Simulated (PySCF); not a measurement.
The cost of calculations on C10H10BrNO4

C10H10BrNO4 (SMILES COC(=O)c1cc(CBr)cc(C(=O)OC)n1) has 26 atoms, and is taken here as neutral and with spin multiplicity 1. An NMR calculation at the B3LYP/pcSseg-1 level (346 basis functions) needed 6.8 min in PySCF, on 1 thread of an Intel Xeon Platinum 8259CL (Cascade Lake).

Neighbour distances include: C–Br 1.97 Å, C–O 1.21 to 1.42 Å, C–N 1.32 Å, C–C 1.39 to 1.50 Å. NMR calculations, run with PySCF 2.14.0 (with in-house routines). Settings: pcSseg-1 (346 functions); density fitting. Hardware for each run: 1 thread of an Intel Xeon Platinum 8259CL (Cascade Lake).

Method  Mean C shielding (ppm)  Mean H shielding (ppm)  HOMO–LUMO gap (eV)  Wall time  Notes
PBE     60.9                    26.49                   3.20                8.5 min
B3LYP   57.7                    26.66                   5.23                6.8 min
PBE0    63.6                    26.52                   5.68                7.7 min    also fields on a grid

No ratio to PBE is drawn for B3LYP or PBE0, because of different settings or possibly different loads on the hosts. A busy host probably lengthened the runs of PBE, B3LYP and PBE0.

Each time is the wall time of a single run on a host shared with other jobs, which makes it rough. Results belong to these settings; their convergence is not shown here.
